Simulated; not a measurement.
# C2HOSn at 2 levels of theory: results, times and hardware

C2HOSn has 5 atoms, and is taken here with a charge of +1 and with spin multiplicity 1. A run at the r²SCAN-D4/def2-SVP level (73 basis functions) needed 3.3 s, on 1 thread of an Intel Xeon at 2.5 GHz (Skylake/Cascade Lake).

Neighbour distances include: Sn–O 2.33 Å, Sn–C 2.34 Å, C–O 1.37 to 1.76 Å, C–C 1.30 Å. Single points, computed with an electronic-structure code. Each run used 1 thread of an Intel Xeon at 2.5 GHz (Skylake/Cascade Lake).
- r²SCAN-D4 (def2-SVP, 73 functions; no search from other starts; core potential): 3.3 s; energy −365.78600 hartree
- HF (STO-3G, 43 functions): 1.8 s; energy −6112.16808 hartree

No cost ratio is given, since the runs differ in settings.

The r²SCAN-D4/def2-SVP run was launched with `dft run input.yaml --threads 1 --pin off --max-ram 2610MiB --events-out events.jsonl --progress --plain --runs-dir runs`.

Each time is the wall time of a single run on a host shared with other jobs, which makes it rough. The times of the program are those of a development build of December 2026. Unless noted, its times include a search for a lower state from other starts. Results belong to these settings; their convergence is not shown here.
